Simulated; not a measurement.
# Timings for Ag4F3: PBE, RPA@PBE and more

Ag4F3 has 7 atoms, and is taken here with a charge of +1 and with spin multiplicity 1. A run at the RPA@PBE/def2-TZVP level (253 basis functions) needed 19 s, on 4 threads of an Arm Neoverse V1, building on an earlier run. Every run below took under a minute.

Neighbour distances: Ag–Ag 2.86 Å, Ag–F 2.09 to 2.24 Å. Single points, run with an electronic-structure code. Settings: def2-TZVP (253 functions); no search from other starts; core potential; started from an earlier run. Hardware for each run: 4 threads of an Arm Neoverse V1.

| Method | Energy (hartree) | Correlation energy (hartree) | HOMO–LUMO gap (eV) | Wall time | Notes |
| --- | --- | --- | --- | --- | --- |
| PBE-D4 | −887.25568 | – | 0.96 | 5.5 s | also forces |
| r²SCAN-D4 | −887.56869 | – | 1.35 | 10 s |  |
| B3LYP-D4 | −887.70366 | – | 2.60 | 9.0 s |  |
| HSE06-D4 | −887.16003 | – | 2.46 | 8.5 s |  |
| PBE0-D4 | −887.17628 | – | 3.24 | 9.5 s |  |
| B2PLYP | −886.75414 | – | – | 16 s | 3 frozen orbitals |
| MP2 | −885.46635 | −2.65290 | – | 9.5 s | 3 frozen orbitals |
| RPA@PBE | −886.25226 | −3.60103 | – | 19 s | 3 frozen orbitals |

No ratio to PBE-D4 is drawn for the higher levels, since the runs differ in settings.

The RPA@PBE run was launched with `dft run in.yaml --threads 4 --pin off --events-out ev --progress --plain --max-ram 4787MiB`.

Each time is the wall time of a single run on a shared host, where other jobs can slow it. The times of the program are those of a development build of December 2026. The results hold for the settings shown, and need not be converged.
